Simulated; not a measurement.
# How long does r²SCAN take for Co3C?

The system is a crystal of composition Co3C. A relaxation of cell and atoms at the r²SCAN level (4 atoms, 6×6×6 k mesh) finished in 61 s, on 1 thread of an Arm Neoverse V1.

Starting cell: 4 atoms, space group Pm-3m, edges of 3.310 Å, angles of 90°, 9.07 Å³ per atom. Relaxations of cell and atoms, computed with an electronic-structure code. Further output: populations. Settings: spin-polarised.
- PBE (plane waves to 420 eV with PAW; 14×14×14 mesh; also fields on a grid): 2.4 min on 1 thread of an Intel Xeon Platinum 8259CL (Cascade Lake); relaxed volume 9.16 Å³/atom, no gap, net moment 1.14 μB
- r²SCAN (plane waves to 500 eV with PAW; 6×6×6 mesh): 61 s on 1 thread of an Arm Neoverse V1; relaxed volume 9.75 Å³/atom, no gap, net moment 6.08 μB

No ratio is drawn from the two times, since the runs differ in hardware and settings.

The r²SCAN run was launched with `dft run input.yaml --threads 1 --pin off --max-ram 2560MiB --backend cpu --events-out ev --progress --plain --runs-dir out`.

Times are wall-clock times, each measured once on a shared host, where other jobs can slow it. The times of the program are those of a development build of December 2026. With spin, its times can include a search for a lower state. Some runs may not have reached the lowest state. The results hold for the settings shown, and need not be converged.
